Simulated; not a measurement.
# Timings for C2H4ClFOSi: BLYP and HSE06

C2H4ClFOSi has 10 atoms, and is taken here with a charge of −1 and with spin multiplicity 2. A run at the HSE06/pcseg-2 level (244 basis functions) finished in 18 s, on 4 threads of an Intel Xeon Platinum 8259CL (Cascade Lake). Every run below took under a minute.

Neighbour distances include: C–Cl 1.77 Å, Si–O 1.65 Å, Si–C 1.80 to 1.90 Å, C–F 1.37 Å. Single point with forces, computed with an electronic-structure code. Settings: 6-31G* (100 functions); restricted open-shell; density fitting. BLYP-D3(BJ)-ATM took 3.8 s on 4 threads of an Intel Xeon Platinum 8259CL (Cascade Lake). Result: energy −1003.19083 hartree.

Another geometry was used too. Neighbour distances include: C–Cl 1.82 Å, Si–O 1.69 Å, Si–C 1.84 to 1.85 Å, C–F 1.44 Å. The geometry need not be a minimum. Single point with forces, computed with an electronic-structure code. Settings: pcseg-2 (244 functions); unrestricted; scalar-relativistic. HSE06 took 18 s on 4 threads of an Intel Xeon Platinum 8259CL (Cascade Lake). Result: energy −1004.80297 hartree.

The HSE06/pcseg-2 run was launched with `dft run in.yaml --threads 4 --pin off --events-out ev --progress --plain --max-ram 10444MiB`.

Times are wall-clock times, each measured once on a host shared with other jobs, which makes it rough. The times of the program are those of a development build of December 2026. Unless noted, its times include a search for a lower state from other starts. The results hold for the settings shown, and need not be converged.
